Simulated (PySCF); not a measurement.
# What PW91 and PBE0 cost for C7H8

C7H8 (SMILES C#CC12CCC1C2) has 15 atoms, and is taken here as neutral and with spin multiplicity 1. An NMR calculation at the PBE0/pcSseg-1 level (159 basis functions) took 28 s in PySCF, on 1 thread of an Arm Neoverse N1. Every run below took under a minute.

Neighbour distances: C–C 1.20 to 1.54 Å, C–H 1.05 to 1.09 Å. NMR calculations, run with PySCF 2.14.0 (with in-house routines). Settings: pcSseg-1 (159 functions); density fitting. Hardware for each run: 1 thread of an Arm Neoverse N1.
- PW91 (continuum solvent, dimethylsulfoxide; also field gradients): 25 s; mean C shielding 139.7 ppm, mean H shielding 29.92 ppm, HOMO–LUMO gap 5.65 eV
- PBE0 (also field gradients): 28 s; mean C shielding 145.8 ppm, mean H shielding 30.16 ppm, HOMO–LUMO gap 7.82 eV
- ωB97X-D: 33 s; mean C shielding 146.3 ppm, mean H shielding 30.29 ppm, HOMO–LUMO gap 11.43 eV

No ratio to PW91 is drawn for PBE0 or ωB97X-D, since the runs differ in settings.

Each time is the wall time of a single run on a shared host, where other jobs can slow it. The results hold for the settings shown, and need not be converged.
